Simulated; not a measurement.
# What r²SCAN and HSE06 cost for SiC

The system is a periodic cell of composition SiC. A run at the HSE06 level (288 atoms, 1×1×1 k mesh) needed 6.3 min, on one NVIDIA GB300 GPU and 8 threads of an Arm Neoverse V2. Every run below took under ten minutes.

Cell: 288 atoms, edges of 12.279, 16.004 and 15.151 Å, angles of 90°, 10.34 Å³ per atom. Single points with forces, populations and analysis of states, run with an electronic-structure code. Settings: a 1×1×1 k mesh; no spin polarisation. Each run used one NVIDIA GB300 GPU and 8 threads of an Arm Neoverse V2.
- r²SCAN (plane waves to 500 eV with PAW): 21 s; gap 2.88 eV, largest force 0.057 eV/Å
- HSE06 (plane waves to 420 eV with PAW): 6.3 min; gap 3.42 eV, largest force 0.065 eV/Å

No cost ratio is given, since the runs differ in settings.

Each time is the wall time of a single run on a shared host, where other jobs can slow it. Other jobs may have used the GPU too. The times of the program are those of a development build of December 2026. Gaps are read on the k mesh, which can miss the band edges. The results hold for the settings shown, and need not be converged.
